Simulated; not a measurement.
Ga3Bi: results and run times by method

The system is a crystal of composition Ga3Bi. A run at the r²SCAN level (4 atoms, 10×10×10 k mesh) needed 74 s, on 1 thread of an Arm Neoverse V2. Every run below took under five minutes.

Cell: 4 atoms, space group Pm-3m, edges of 4.547 Å, angles of 90°, 23.51 Å³ per atom. Single points with forces, stress, bands on a path, DOS, Bader charges, populations and fields on a grid, computed with an electronic-structure code. Settings: a 10×10×10 k mesh; no spin polarisation. Each one ran with 1 thread of an Arm Neoverse V2.

Method  Basis        Gap (eV)  Pressure (GPa)  Wall time
PBE     PAW, 420 eV  none      0.0             41 s
PBEsol  PAW, 420 eV  none      −2.9            42 s
r²SCAN  PAW, 500 eV  none      −1.6            74 s

No ratio to PBE is drawn for r²SCAN, since the runs differ in settings.

The r²SCAN run was launched with:
    dft run input.yaml --threads 1 --pin off --max-ram 2560MiB --backend cpu --events-out ev --progress --plain --runs-dir out

Times are wall-clock times, each measured once on a shared host, where other jobs can slow it. The times of the program are those of a development build of December 2026. Results belong to these settings; their convergence is not shown here.
